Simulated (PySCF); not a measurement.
C10H15Cl at 2 levels of theory: results, times and hardware

C10H15Cl (SMILES ClC1C2CC3CC(C2)CC1C3) has 26 atoms, and is taken here as neutral and with spin multiplicity 1. An NMR calculation at the PBE0/pcSseg-1 level (269 basis functions) took 31 s in PySCF, on 2 threads of an AMD EPYC 9B45 (Zen 5). Every run below took under a minute.

Neighbour distances: C–Cl 1.81 Å, C–C 1.53 to 1.54 Å, C–H 1.10 Å. NMR calculations, run with PySCF 2.14.0 (with in-house routines). Settings: pcSseg-1 (269 functions); density fitting. Each one ran with 2 threads of an AMD EPYC 9B45 (Zen 5).

Method  Mean C shielding (ppm)  Mean H shielding (ppm)  HOMO–LUMO gap (eV)  Wall time  Notes
PBE0    145.0                   29.41                   8.68                31 s       also field gradients and fields on a grid
WP04    130.9                   29.83                   7.98                25 s

No ratio is drawn from the two times, since the runs differ in settings.

Times are wall-clock times, each measured once on a shared host, where other jobs can slow it. Results belong to these settings; their convergence is not shown here.
